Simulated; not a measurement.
# IrAl3 at 2 levels of theory: results, times and hardware

The system is a crystal of composition IrAl3. A relaxation of cell and atoms at the r²SCAN level (4 atoms, 4×4×4 k mesh) took 10 s, on 1 thread of a virtual AMD Turin (Zen 5). Every run below took under a minute.

Starting cell: 4 atoms, space group Pm-3m, edges of 3.925 Å, angles of 90°, 15.12 Å³ per atom. Relaxations of cell and atoms, computed with an electronic-structure code. Settings: a 4×4×4 k mesh; no spin polarisation.

| Method | Basis | Relaxed volume (Å³/atom) | Gap (eV) | Wall time | Hardware |
| --- | --- | --- | --- | --- | --- |
| PBE | PAW, 420 eV | 14.60 | none | 2.0 s | 1 thread, Intel Xeon 6975P-C (Granite Rapids) |
| r²SCAN | PAW, 500 eV | 14.27 | none | 10 s | 1 thread, virtual AMD Turin (Zen 5) |

No cost ratio is given, since the runs differ in hardware and settings.

The r²SCAN run was launched with `dft run input.yaml --threads 1 --pin off --max-ram 3072MiB --backend cpu --events-out ev --progress --plain --runs-dir out`.

Times are wall-clock times, each measured once on a host shared with other jobs, which makes it rough. The program was a development build of December 2026, and later builds may differ in speed. Results belong to these settings; their convergence is not shown here.
